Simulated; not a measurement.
# C2H5ClO2Si: results and run times by method

C2H5ClO2Si (SMILES O=COC[SiH2]Cl) has 11 atoms, and is taken here as neutral and with spin multiplicity 1. A run at the CCSD(T)/def2-TZVPP level (278 basis functions) took 5.5 min, on 4 threads of an Arm Neoverse V1. Every run below took under ten minutes.

Neighbour distances include: Si–Cl 2.06 Å, Si–C 1.89 Å, C–O 1.20 to 1.44 Å, Si–H 1.48 Å. Single points, run with an electronic-structure code. Each run used 4 threads of an Arm Neoverse V1.

| Method | Basis | Energy (hartree) | Correlation energy (hartree) | HOMO–LUMO gap (eV) | Dipole (D) | Wall time | Notes |
| --- | --- | --- | --- | --- | --- | --- | --- |
| PBE-D4 | def2-TZVPP (278 functions) | −978.94082 | – | 5.55 | 1.24 | 3.3 s | also forces |
| r²SCAN-D4 | def2-TZVPP (278 functions) | −979.35602 | – | 6.15 | 1.26 | 6.5 s | also forces |
| B3LYP-D4 | def2-TZVPP (278 functions) | −979.58214 | – | 7.76 | 1.23 | 7.0 s | also forces |
| PBE0-D4 | def2-TZVPP (278 functions) | −979.00841 | – | 8.29 | – | 4.4 s |  |
| ωB97X-V | def2-TZVPP (278 functions) | −979.34296 | – | 13.04 | – | 11 s |  |
| B2PLYP | def2-TZVPP (278 functions) | −979.11263 | – | – | – | 8.0 s | 14 frozen orbitals |
| MP2 | def2-QZVPP (518 functions) | −978.19493 | −1.18553 | – | – | 32 s | 14 frozen orbitals |
| CCSD(T) | def2-TZVPP (278 functions) | −978.16661 | −1.18939 | – | – | 5.5 min | 14 frozen orbitals |

On like hardware and at like settings, r²SCAN-D4/def2-TZVPP took about 2.0 times as long as PBE-D4/def2-TZVPP, and B3LYP-D4/def2-TZVPP about 2.2 times. No ratio to PBE-D4/def2-TZVPP is drawn for the other higher levels, since the runs differ in settings.

The CCSD(T)/def2-TZVPP run was launched with `dft run in.yaml --threads 4 --pin off --events-out ev --progress --plain --max-ram 10444MiB`.

Each time is the wall time of a single run on a shared host, where other jobs can slow it. The program was a development build of December 2026, and later builds may differ in speed. Unless noted, its times include a search for a lower state from other starts. Results belong to these settings; their convergence is not shown here.
